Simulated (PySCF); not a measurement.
# C3H7O: results and run times by method

C3H7O (SMILES CC1C[OH+]1) has 11 atoms, and is taken here with a charge of +1 and with spin multiplicity 1. A run at the ωB97X-D3(BJ)/def2-TZVP level (166 basis functions) finished in 4.6 s in PySCF, on 1 thread of an Arm Neoverse V1. Every run below took under ten seconds.

Neighbour distances: C–O 1.49 to 1.54 Å, C–C 1.46 to 1.48 Å, O–H 0.98 Å, C–H 1.09 to 1.10 Å. Single points, run with PySCF 2.14.0 (with in-house routines). Settings: density fitting. Each run used 1 thread of an Arm Neoverse V1.
- BP86-D3(BJ) (6-31G, 50 functions): 4.9 s; energy −193.36762 hartree, HOMO–LUMO gap 7.51 eV
- TPSS-D3(BJ) (cc-pVDZ, 91 functions): 7.2 s; energy −193.47996 hartree, HOMO–LUMO gap 8.02 eV
- ωB97X-D3(BJ) (def2-TZVP, 166 functions; continuum solvent, toluene): 4.6 s; energy −193.63919 hartree, HOMO–LUMO gap 14.98 eV

No ratio to BP86-D3(BJ)/6-31G is drawn for TPSS-D3(BJ)/cc-pVDZ or ωB97X-D3(BJ)/def2-TZVP, since the runs differ in settings.

Times are wall-clock times, each measured once on a host shared with other jobs, which makes it rough. Results belong to these settings; their convergence is not shown here.
